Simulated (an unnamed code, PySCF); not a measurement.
# C3H2BrCl3: results and run times by method

C3H2BrCl3 (SMILES C=C(Br)C(Cl)(Cl)Cl) has 9 atoms, and is taken here as neutral and with spin multiplicity 1. A run at the CCSD(T)/def2-SVP level (138 basis functions) took 25 s in the unnamed code, on 4 threads of an Arm Neoverse V1.

Neighbour distances: C–Br 1.90 Å, C–Cl 1.80 Å, C–C 1.34 to 1.52 Å, C–H 1.10 Å. Single points, run with the unnamed code. Each run used 4 threads of an Arm Neoverse V1.
- MP2 (def2-TZVPP, 295 functions; 27 frozen orbitals): 11 s; energy −4067.03739 hartree, correlation energy −1.33986 hartree
- CCSD(T) (def2-SVP, 138 functions; 27 frozen orbitals): 25 s; energy −4065.90344 hartree, correlation energy −1.12756 hartree

No ratio is drawn from the two times, since the runs differ in settings.

Another geometry was used too. Neighbour distances: C–Br 1.90 Å, C–Cl 1.77 to 1.79 Å, C–C 1.32 to 1.49 Å, C–H 1.08 Å. TDDFT calculation with polarisability, run with PySCF 2.14.0 (with in-house routines). Settings: def2-SVPD (198 functions); density fitting; PBE0 (6 singlets and 2 triplets). Result: lowest singlet excitation 5.43 eV, HOMO–LUMO gap 6.39 eV.

Neighbour distances: C–Br 1.90 Å, C–Cl 1.77 to 1.79 Å, C–C 1.32 to 1.49 Å, C–H 1.08 Å. Single point, computed with the unnamed code. Settings: def2-SVP (138 functions); no search from other starts. r²SCAN-D4 took 2.2 s on 4 threads of an Arm Neoverse V1. Result: energy −4069.24540 hartree.

The CCSD(T)/def2-SVP run was launched with `dft run input.yaml --threads 4 --pin off --max-ram 7830MiB --events-out events.jsonl --progress --plain --runs-dir runs`.

Each time is the wall time of a single run on a host shared with other jobs, which makes it rough. The times of the unnamed code are those of a development build of December 2026. Unless noted, its times include a search for a lower state from other starts. The results hold for the settings shown, and need not be converged.
